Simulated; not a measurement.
# C10H2F12MoO6: results and run times by method

C10H2F12MoO6 has 31 atoms, and is taken here as neutral and with spin multiplicity 1. A run at the RPA@PBE/def2-SVP level (433 basis functions) took 14 s, on one NVIDIA H100 GPU and 2 threads of an AMD EPYC 7R13 (Zen 3), building on an earlier run.

Neighbour distances include: Mo–O 1.68 to 2.25 Å, C–F 1.33 to 1.34 Å, C–O 1.25 to 1.28 Å, C–C 1.39 to 1.54 Å. Single points, run with an electronic-structure code. Each one ran with one NVIDIA H100 GPU and 2 threads of an AMD EPYC 7R13 (Zen 3).

| Method | Basis | Energy (hartree) | Correlation energy (hartree) | HOMO–LUMO gap (eV) | Dipole (D) | Wall time | Notes |
| --- | --- | --- | --- | --- | --- | --- | --- |
| LDA | def2-TZVP (920 functions) | −2086.84665 | – | 2.83 | – | 14 s | no search from other starts; density fitting; core potential; started from an earlier run |
| BLYP-D4 | def2-TZVP (920 functions) | −2100.85686 | – | 2.88 | – | 15 s | no search from other starts; density fitting; core potential; started from an earlier run |
| r²SCAN-D4 | def2-TZVP (920 functions) | −2100.20939 | – | 3.19 | 3.37 | 17 s | no search from other starts; density fitting; core potential; started from an earlier run; also forces |
| HF | STO-3G (169 functions) | −5930.88478 | – | 11.49 | – | 12 s | no search from other starts |
| B3LYP-D4 | def2-TZVP (920 functions) | −2101.07616 | – | 4.43 | – | 16 s | no search from other starts; density fitting; core potential; started from an earlier run |
| PBE0-D4 | def2-TZVP (920 functions) | −2098.98583 | – | 4.82 | – | 12 s | no search from other starts; density fitting; core potential; started from an earlier run |
| PBE-QIDH | STO-3G (169 functions) | −5937.54067 | – | – | – | 24 s | 42 frozen orbitals; also forces |
| MP2 | def2-SVP (433 functions) | −2093.32902 | −5.06486 | – | – | 13 s | 28 frozen orbitals; no search from other starts; core potential; started from an earlier run |
| RPA@PBE | def2-SVP (433 functions) | −2095.19067 | −7.26335 | – | – | 14 s | 28 frozen orbitals; no search from other starts; core potential; started from an earlier run |

No ratio to LDA/def2-TZVP is drawn for the higher levels, because of different settings or a start from an earlier run.

The RPA@PBE/def2-SVP run was launched with `dft run in.yaml --threads 2 --pin off --events-out ev --progress --plain --max-ram 32768MiB --backend cuda --devices 0, --max-vram 18GiB`.

Each time is the wall time of a single run on a host shared with other jobs, which makes it rough. Other jobs may have used the GPU too. The times of the program are those of a development build of December 2026. Unless noted, its times include a search for a lower state from other starts. The results hold for the settings shown, and need not be converged.
